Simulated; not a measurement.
# How long does MP2 take for C7H12O2?

C7H12O2 has 21 atoms, and is taken here with a charge of +1 and with spin multiplicity 2. A run at the MP2/def2-QZVPP level (873 basis functions) took 12 s, on one NVIDIA H100 GPU and 4 threads of an AMD EPYC 7R13 (Zen 3). Every run below took under a minute.

Neighbour distances: C–O 1.24 to 1.31 Å, C–C 1.37 to 1.53 Å, O–H 1.01 Å, C–H 1.08 to 1.10 Å. Single points, computed with an electronic-structure code. Settings: unrestricted. Hardware for each run: one NVIDIA H100 GPU and 4 threads of an AMD EPYC 7R13 (Zen 3).

| Method | Basis | Energy (hartree) | Correlation energy (hartree) | Wall time | Notes |
| --- | --- | --- | --- | --- | --- |
| PBE-D4 | def2-TZVPP (447 functions) | −423.76634 | – | 14 s |  |
| r²SCAN-D4 | def2-TZVPP (447 functions) | −424.04444 | – | 19 s |  |
| B3LYP-D4 | def2-TZVPP (447 functions) | −424.30830 | – | 15 s |  |
| PBE0-D4 | def2-TZVPP (447 functions) | −423.79376 | – | 18 s |  |
| ωB97M-V | def2-TZVPP (447 functions) | −424.09052 | – | 30 s |  |
| B2PLYP | def2-TZVPP (447 functions) | −423.91817 | – | 16 s | 9 frozen orbitals |
| MP2 | def2-TZVPP (447 functions) | −423.25875 | −1.57998 | 7.0 s | 9 frozen orbitals |
| MP2 | def2-QZVPP (873 functions) | −423.38593 | −1.68826 | 12 s | 9 frozen orbitals |

No ratio to PBE-D4/def2-TZVPP is drawn for the higher levels, because of different settings or searches for a lower state. ⟨S²⟩ of the unrestricted determinant reaches 0.90, against 0.75 for a pure spin state.

The MP2/def2-QZVPP run was launched with `dft run in.yaml --threads 4 --pin off --events-out ev --progress --plain --max-ram 66560MiB --backend cuda --devices 0, --max-vram 37GiB`.

Each time is the wall time of a single run on a host shared with other jobs, which makes it rough. Other jobs may have used the GPU too. The times of the program are those of a development build of December 2026. Unless noted, its times include a search for a lower state from other starts. The results hold for the settings shown, and need not be converged.
